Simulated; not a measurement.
# How long does CCSD(T) take for GeN2H5F2?

GeN2H5F2 (SMILES [NH2][Ge]([NH3+])([F])[F]) has 10 atoms, and is taken here with a charge of +1 and with spin multiplicity 1. A run at the CCSD(T)/def2-SVP level (113 basis functions) finished in 21 s, on 2 threads of an Arm Neoverse V2. Every run below took under a minute.

Neighbour distances: Ge–F 1.72 Å, Ge–N 1.78 to 2.01 Å, N–H 1.03 to 1.04 Å. Single points, computed with an electronic-structure code. Each run used 2 threads of an Arm Neoverse V2.

| Method | Basis | Energy (hartree) | Correlation energy (hartree) | HOMO–LUMO gap (eV) | Wall time | Notes |
| --- | --- | --- | --- | --- | --- | --- |
| PBE0 | def2-TZVPD (253 functions) | −2388.62484 | – | 7.63 | 12 s | also forces |
| MP2 | def2-TZVPP (242 functions) | −2387.25862 | −1.17700 | – | 6.9 s | 13 frozen orbitals |
| CCSD(T) | def2-SVP (113 functions) | −2386.40324 | −0.98551 | – | 21 s | 13 frozen orbitals |

No ratio to PBE0/def2-TZVPD is drawn for MP2/def2-TZVPP or CCSD(T)/def2-SVP, since the runs differ in settings.

Another geometry was used too. Neighbour distances: Ge–F 1.69 Å, Ge–N 1.76 to 2.03 Å, N–H 1.02 to 1.03 Å. Single point, computed with an electronic-structure code. Settings: def2-SVP (113 functions); no search from other starts. r²SCAN-D4 took 2.5 s on 2 threads of an Arm Neoverse V2. Result: energy −2388.40316 hartree, HOMO–LUMO gap 6.10 eV.

The CCSD(T)/def2-SVP run was launched with `dft run input.yaml --threads 2 --pin off --max-ram 4350MiB --events-out events.jsonl --progress --plain --runs-dir runs`.

Each time is the wall time of a single run on a host shared with other jobs, which makes it rough. The program was a development build of December 2026, and later builds may differ in speed. Unless noted, its times include a search for a lower state from other starts. Results belong to these settings; their convergence is not shown here.
